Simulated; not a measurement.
# BSiH5OCl2 at 2 levels of theory: results, times and hardware

BSiH5OCl2 has 10 atoms, and is taken here as neutral and with spin multiplicity 1. A geometry optimisation at the PBE0-D4/def2-SVP level (107 basis functions) finished in 94 s, on 2 threads of an Arm Neoverse V1. Every run below took under five minutes.

Neighbour distances at the start include: B–Cl 1.74 to 1.75 Å, Si–O 1.68 Å, Si–H 1.49 to 1.50 Å, O–H 0.98 Å. No bond of normal length joins BHCl2 and SiH4O, which come within 1.87 Å. Geometry optimisation, run with an electronic-structure code. Settings: def2-SVP (107 functions). PBE0-D4 took 94 s on 2 threads of an Arm Neoverse V1. Result: energy −1312.09374 hartree, dipole 4.94 D.

Neighbour distances at the start include: B–Cl 1.75 to 1.83 Å, Si–O 1.70 Å, Si–H 1.49 to 1.50 Å, O–H 0.98 Å. No bond of normal length joins BHCl2 and SiH4O, which come within 2.57 Å. Geometry optimisation, run with an electronic-structure code. Settings: cc-pVDZ (107 functions). r²SCAN took 14 s on 4 threads of an Intel Xeon 6975P-C (Granite Rapids). Result: energy −1312.94879 hartree, dipole 5.25 D.

The PBE0-D4/def2-SVP run was launched with `dft run input.yaml --threads 2 --pin off --max-ram 3072MiB --backend cpu --events-out ev --progress --plain --runs-dir out`.

Times are wall-clock times, each measured once on a shared host, where other jobs can slow it. The times of the program are those of a development build of December 2026. Unless noted, its times include a search for a lower state from other starts. The results hold for the settings shown, and need not be converged.
